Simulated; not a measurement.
# How long does CCSD(T) take for C5H2ClNS?

C5H2ClNS (SMILES N#Cc1ccc(Cl)s1) has 10 atoms, and is taken here as neutral and with spin multiplicity 1. A run at the CCSD(T)/def2-SVP level (130 basis functions) took 27 s, on 2 threads of an Intel Xeon at 2.7 GHz.

Neighbour distances include: C–Cl 1.71 Å, C–S 1.72 to 1.74 Å, C–N 1.16 Å, C–C 1.37 to 1.41 Å. Single points, run with an electronic-structure code. Hardware for each run: 2 threads of an Intel Xeon at 2.7 GHz.
- MP2 (def2-TZVPP, 298 functions; 16 frozen orbitals): 15 s; energy −1103.38120 hartree, correlation energy −1.32192 hartree
- CCSD(T) (def2-SVP, 130 functions; 16 frozen orbitals): 27 s; energy −1102.62443 hartree, correlation energy −1.14325 hartree

No cost ratio is given, since the runs differ in settings.

Another geometry was used too. Neighbour distances include: C–Cl 1.71 Å, C–S 1.73 to 1.74 Å, C–N 1.15 Å, C–C 1.37 to 1.40 Å. Single point, run with an electronic-structure code. Settings: def2-SVP (130 functions); no search from other starts. r²SCAN-D4 took 2.5 s on 2 threads of an Intel Xeon at 2.7 GHz. Result: energy −1104.19937 hartree.

The CCSD(T)/def2-SVP run was launched with `dft run input.yaml --threads 2 --pin off --max-ram 4350MiB --events-out events.jsonl --progress --plain --runs-dir runs`.

Times are wall-clock times, each measured once on a shared host, where other jobs can slow it. The times of the program are those of a development build of December 2026. Unless noted, its times include a search for a lower state from other starts. The results hold for the settings shown, and need not be converged.
